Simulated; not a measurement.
# AlBSiH5: results and run times by method

AlBSiH5 (SMILES [BH3-][SiH+][AlH]) has 8 atoms, and is taken here as neutral and with spin multiplicity 2. A run at the r²SCAN-D4/def2-SVP level (75 basis functions) needed 2.0 s, on 1 thread of an Intel Xeon 6975P-C (Granite Rapids). Every run below took under ten seconds.

Neighbour distances include: Al–Si 2.36 Å, B–Si 2.06 Å, Si–H 1.53 Å, Al–H 1.63 Å. Single points, computed with an electronic-structure code. Settings: unrestricted. Each one ran with 1 thread of an Intel Xeon 6975P-C (Granite Rapids).
- r²SCAN-D4 (def2-SVP, 75 functions; no search from other starts): 2.0 s; energy −559.39085 hartree
- HF (STO-3G, 28 functions): 0.18 s; energy −551.76778 hartree

No cost ratio is given, since the runs differ in settings.

The r²SCAN-D4/def2-SVP run was launched with `dft run input.yaml --threads 1 --pin off --max-ram 2610MiB --events-out events.jsonl --progress --plain --runs-dir runs`.

Times are wall-clock times, each measured once on a shared host, where other jobs can slow it. The times of the program are those of a development build of December 2026. Unless noted, its times include a search for a lower state from other starts. Results belong to these settings; their convergence is not shown here.
